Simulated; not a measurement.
# Timings for InSi2NH8: SVWN5 and B3LYP5

InSi2NH8 has 12 atoms, and is taken here with a charge of +1 and with spin multiplicity 2. A run at the B3LYP5/def2-TZVPD level (251 basis functions) finished in 10 s, on 4 threads of an Arm Neoverse V2. Every run below took under five minutes.

Neighbour distances include: In–Si 2.59 Å, Si–Si 2.34 Å, Si–N 1.74 Å, In–H 1.73 to 1.74 Å. Single points, run with an electronic-structure code. Settings: unrestricted. Each one ran with 4 threads of an Arm Neoverse V2.

| Method | Basis | Energy (hartree) | Wall time | Notes |
| --- | --- | --- | --- | --- |
| SVWN5 | ANO-RCC-VTZP (278 functions) | −6511.78628 | 4.6 min | also forces |
| B3LYP5 | def2-TZVPD (251 functions) | −828.30692 | 10 s | core potential |

No cost ratio is given, since the runs differ in settings.

The B3LYP5/def2-TZVPD run was launched with `dft run in.yaml --threads 4 --pin off --events-out ev --progress --plain --max-ram 10444MiB`.

Times are wall-clock times, each measured once on a shared host, where other jobs can slow it. The times of the program are those of a development build of December 2026. Unless noted, its times include a search for a lower state from other starts. The results hold for the settings shown, and need not be converged.
